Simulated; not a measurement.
# What PBE and CCSDT(Q) cost for SeBr

SeBr has 2 atoms, and is taken here as neutral and with spin multiplicity 2. A run at the CCSDT(Q)/aug-cc-pVDZ level (72 basis functions) took 89 s, on 1 thread of an Arm Neoverse V1. Every run below took under five minutes.

Neighbour distances: Se–Br 2.38 Å. Single points, computed with an electronic-structure code. Settings: aug-cc-pVDZ (72 functions); unrestricted. Each one ran with 1 thread of an Arm Neoverse V1.

| Method | Energy (hartree) | Correlation energy (hartree) | Wall time | Notes |
| --- | --- | --- | --- | --- |
| PBE | −4974.89453 | – | 11 s |  |
| B97M-V | −4974.72731 | – | 20 s |  |
| r²SCAN | −4975.60806 | – | 12 s |  |
| HF | −4972.19749 | – | 4.6 s |  |
| B3LYP | −4975.70201 | – | 7.5 s |  |
| PBE0 | −4975.05424 | – | 5.5 s |  |
| ωB97M-V | −4975.35887 | – | 18 s |  |
| B2PLYP | −4974.78290 | – | 8.0 s | 28 frozen orbitals |
| MP2 | −4972.41526 | −0.21777 | 3.6 s | 28 frozen orbitals; no search from other starts |
| RPA@PBE | −4972.54905 | −0.38420 | 15 s | 28 frozen orbitals |
| CCSD(T) | −4972.44986 | −0.25237 | 20 s | 28 frozen orbitals |
| BCCD(T) | −4972.44989 | −0.25240 | 19 s | 28 frozen orbitals |
| CCSDT(Q) | −4972.45166 | −0.25417 | 89 s | 28 frozen orbitals |

No ratio to PBE is drawn for the higher levels, because of different settings or searches for a lower state. CCSDT(Q) lies 1.80 millihartree below CCSD(T).

The CCSDT(Q) run was launched with `dft run in.yaml --threads 1 --pin off --events-out ev --progress --plain --max-ram 2393MiB`.

Each time is the wall time of a single run on a host shared with other jobs, which makes it rough. The times of the program are those of a development build of December 2026. Unless noted, its times include a search for a lower state from other starts. Results belong to these settings; their convergence is not shown here.
